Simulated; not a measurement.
What PBE and CCSD(T) cost for C2H4NSi

C2H4NSi has 8 atoms, and is taken here with a charge of +1 and with spin multiplicity 1. A run at the CCSD(T)/def2-TZVPP level (191 basis functions) finished in 42 s, on 2 threads of an Intel Xeon Platinum 8259CL (Cascade Lake). Every run below took under a minute.

Neighbour distances include: Si–C 1.71 Å, C–N 1.28 Å, C–C 1.23 Å, Si–H 1.47 Å. Single points, run with an electronic-structure code. Settings: def2-TZVPP (191 functions). Hardware for each run: 2 threads of an Intel Xeon Platinum 8259CL (Cascade Lake).

Method     Energy (hartree)  Correlation energy (hartree)  HOMO–LUMO gap (eV)  Wall time  Notes
PBE-D4     −422.26864        –                             –                   2.3 s
r²SCAN-D4  −422.47401        –                             –                   3.7 s
B3LYP-D4   −422.61193        –                             –                   3.1 s
PBE0-D4    −422.29715        –                             4.84                3.2 s
ωB97M-V    −422.50112        –                             –                   8.5 s
CCSD(T)    −421.84559        −0.65606                      –                   42 s       8 frozen orbitals

At the same numerical settings on the same kind of machine, r²SCAN-D4 took about 1.6 times as long as PBE-D4, ωB97M-V about 3.7 times and CCSD(T) about 18 times.

The CCSD(T) run was launched with:
    dft run in.yaml --threads 2 --pin off --events-out ev --progress --plain --max-ram 4352MiB

Each time is the wall time of a single run on a host shared with other jobs, which makes it rough. The program was a development build of December 2026, and later builds may differ in speed. Unless noted, its times include a search for a lower state from other starts. Results belong to these settings; their convergence is not shown here.
